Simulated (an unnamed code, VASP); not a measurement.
# Timings for ThTe: PBE, B3LYP and more

The system is a crystal of composition ThTe. A relaxation of cell and atoms at the B3LYP-D3(BJ) level (2 atoms, 4×4×4 k mesh) took 3.4 min in the unnamed code, on 2 threads of an Arm Neoverse V1.

Starting cell: 2 atoms, space group Pm-3m, edges of 3.838 Å, angles of 90°, 28.27 Å³ per atom. Relaxations of cell and atoms, run with the unnamed code. Settings: no spin polarisation. Each run used 2 threads of an Arm Neoverse V1.
- PBE (plane waves to 420 eV with PAW; 5×5×5 mesh): 2.8 s; relaxed volume 28.66 Å³/atom, no gap
- B3LYP-D3(BJ) (plane waves to 640 eV with PAW (another set); 4×4×4 mesh): 3.4 min; relaxed volume 28.22 Å³/atom, no gap

No ratio is drawn from the two times, since the runs differ in settings.

Another cell: 2 atoms, space group Pm-3m, edges of 3.827 Å, angles of 90°, 28.02 Å³ per atom. Single points, run with VASP 6.6.1. Settings: no spin polarisation.
- PBE (plane waves to 520 eV with PAW (Te, Th); 11×11×11 mesh; also fields on a grid): no gap, pressure 1.9 GPa
- r²SCAN (plane waves to 800 eV with PAW (Te, Th); 9×9×9 mesh): no gap, pressure 2.7 GPa

The B3LYP-D3(BJ) run was launched with `dft run input.yaml --threads 2 --pin off --max-ram 5120MiB --backend cpu --events-out ev --progress --plain --runs-dir out`.

Times are wall-clock times, each measured once on a host shared with other jobs, which makes it rough. The times of the unnamed code are those of a development build of December 2026. Some runs may not have reached the lowest state. Results belong to these settings; their convergence is not shown here.
